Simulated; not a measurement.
How long does CCSD(T) take for C5H4BNO?

C5H4BNO (SMILES Bc1ccoc1C#N) has 12 atoms, and is taken here as neutral and with spin multiplicity 1. A run at the CCSD(T)/def2-SVP level (132 basis functions) needed 12 s, on 2 threads of an Intel Xeon 6975P-C (Granite Rapids). Every run below took under a minute.

Neighbour distances include: C–O 1.35 to 1.36 Å, C–N 1.16 Å, C–C 1.36 to 1.44 Å, B–C 1.54 Å. Single points, computed with an electronic-structure code. Each one ran with 2 threads of an Intel Xeon 6975P-C (Granite Rapids).

Method   Basis                       Energy (hartree)  Correlation energy (hartree)  Wall time  Notes
MP2      def2-TZVPP (304 functions)  −347.02500        −1.28591                      8.1 s      8 frozen orbitals
CCSD(T)  def2-SVP (132 functions)    −346.48065        −1.13492                      12 s       8 frozen orbitals

No ratio is drawn from the two times, since the runs differ in settings.

Another geometry was used too. Neighbour distances include: C–O 1.34 to 1.35 Å, C–N 1.15 Å, C–C 1.36 to 1.43 Å, B–C 1.53 Å. Single point, computed with an electronic-structure code. Settings: def2-SVP (132 functions); no search from other starts. r²SCAN-D4 took 1.6 s on 2 threads of an Intel Xeon 6975P-C (Granite Rapids). Result: energy −347.24423 hartree, HOMO–LUMO gap 3.45 eV.

The CCSD(T)/def2-SVP run was launched with:
    dft run input.yaml --threads 2 --pin off --max-ram 5220MiB --events-out events.jsonl --progress --plain --runs-dir runs

Each time is the wall time of a single run on a shared host, where other jobs can slow it. The times of the program are those of a development build of December 2026. Unless noted, its times include a search for a lower state from other starts. The results hold for the settings shown, and need not be converged.
